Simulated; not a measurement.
What PBE and CCSD(T) cost for AlGeH3O3Cl4

AlGeH3O3Cl4 has 12 atoms, and is taken here as neutral and with spin multiplicity 1. A run at the CCSD(T)/def2-TZVP level (307 basis functions) took 5.9 min, on 8 threads of an Intel Xeon 6975P-C (Granite Rapids).

Neighbour distances include: Ge–Cl 2.11 to 2.67 Å, Al–Ge 3.00 Å, Ge–O 1.77 Å, Al–Cl 2.44 Å. The geometry comes from a search for a transition state. Single points, computed with an electronic-structure code. Each one ran with 8 threads of an Intel Xeon 6975P-C (Granite Rapids).

Method     Basis                      Energy (hartree)  Dipole (D)  Wall time  Notes
LDA        def2-TZVPP                 −4376.48542       1.71        1.8 s      also forces
PBE-D4     def2-TZVPP                 −4386.80246       1.67        2.9 s      also forces
B97M-V     def2-TZVPP                 −4387.22890       1.72        8.3 s      also forces
r²SCAN-D4  def2-TZVPP                 −4387.97392       1.72        5.1 s      also forces
B3LYP-D4   def2-TZVPP                 −4388.36630       1.87        7.9 s      also forces
PBE0-D4    def2-TZVPP                 −4387.01706       1.84        7.2 s      also forces
ωB97M-V    def2-TZVPP                 −4387.95009       1.91        14 s       also forces
PBE-QIDH   def2-TZVPP                 −4386.23461       –           8.4 s
MP2        def2-TZVPP                 −4383.93700       –           6.4 s
CCSD(T)    def2-TZVP (307 functions)  −4384.03869       –           5.9 min

On like hardware and at like settings, r²SCAN-D4/def2-TZVPP took about 1.8 times as long as PBE-D4/def2-TZVPP, and ωB97M-V/def2-TZVPP about 5.1 times. No ratio to PBE-D4/def2-TZVPP is drawn for PBE-QIDH/def2-TZVPP, MP2/def2-TZVPP or CCSD(T)/def2-TZVP, since the runs differ in settings.

The CCSD(T)/def2-TZVP run was launched with:
    dft run input.yaml --threads 8 --pin off --max-ram 18432MiB --backend cpu --events-out ev --progress --plain --runs-dir out

Times are wall-clock times, each measured once on a shared host, where other jobs can slow it. The times of the program are those of a development build of December 2026. Unless noted, its times include a search for a lower state from other starts. Results belong to these settings; their convergence is not shown here.
